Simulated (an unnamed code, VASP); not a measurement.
# What PBE and HSE06 cost for Se

The system is a crystal of composition Se. A run at the HSE06 level (1 atom, 6×6×6 k mesh) took 1.9 s in the unnamed code, on 4 threads of an Arm Neoverse V2.

Cell: 1 atom, space group Fm-3m, edges of 3.069 Å, angles of 60°, 20.44 Å³ per atom. Single points, computed with the unnamed code. Settings: a 6×6×6 k mesh; no spin polarisation.
- PBE (plane waves to 420 eV with PAW (another set)): 0.20 s on 4 threads of an Arm Neoverse V2; no gap
- r²SCAN (plane waves to 500 eV with PAW (another set)): 0.46 s on 4 threads of an Arm Neoverse V1; no gap
- HSE06 (plane waves to 420 eV with PAW (another set)): 1.9 s on 4 threads of an Arm Neoverse V2; no gap

No ratio to PBE is drawn for r²SCAN or HSE06, because of different hardware or settings or a very short run.

Starting cell: 2 atoms, space group P6_3/mmc, edges of 3.136, 3.136 and 5.121 Å, angles of 90°, 90° and 120°, 21.81 Å³ per atom. Relaxations of cell and atoms, computed with VASP 6.6.1. Settings: plane waves to 600 eV with PAW (Se); a 12×12×6 k mesh; no spin polarisation. Each run used 1 MPI rank on an Intel Xeon 6975P-C (Granite Rapids).
- revPBE: relaxed volume 22.83 Å³/atom, no gap
- r²SCAN: relaxed volume 22.03 Å³/atom, no gap

The cell relaxes to 22.03 Å³ per atom with r²SCAN, against 22.83 with revPBE.

The HSE06 run was launched with `dft run input.yaml --threads 4 --pin off --max-ram 8192MiB --backend cpu --events-out ev --progress --plain --runs-dir out`.

Each time is the wall time of a single run on a shared host, where other jobs can slow it. The times of the unnamed code are those of a development build of December 2026. Results belong to these settings; their convergence is not shown here.
